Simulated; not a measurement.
# Timings for TaP2: PBE and r²SCAN

The system is a crystal of composition TaP2. A run at the r²SCAN level (6 atoms, 8×8×8 k mesh) needed 17 s, on 1 thread of an Intel Xeon at 2.7 GHz. Every run below took under a minute.

Starting cell: 6 atoms, space group I4/mcm, edges of 4.965 Å, angles of 111°, 111° and 106.5°, 15.67 Å³ per atom. Relaxation of cell and atoms, run with an electronic-structure code. Settings: plane waves to 420 eV with PAW; an 8×8×8 k mesh; no spin polarisation. PBE took 37 s on 1 thread of an Intel Xeon at 2.7 GHz. Result: relaxed volume 15.68 Å³/atom, no gap.

Another cell: 6 atoms, space group I4/mcm, edges of 4.965 Å, angles of 110.9°, 110.9° and 106.7°, 15.68 Å³ per atom. Single point with forces and stress, computed with an electronic-structure code. Settings: plane waves to 500 eV with PAW; an 8×8×8 k mesh; no spin polarisation. r²SCAN took 17 s on 1 thread of an Intel Xeon at 2.7 GHz. Result: no gap, pressure −1.1 GPa, largest force 0.156 eV/Å.

The r²SCAN run was launched with `dft run input.yaml --threads 1 --pin off --max-ram 2560MiB --backend cpu --events-out ev --progress --plain --runs-dir out`.

Times are wall-clock times, each measured once on a shared host, where other jobs can slow it. The times of the program are those of a development build of December 2026. Results belong to these settings; their convergence is not shown here.
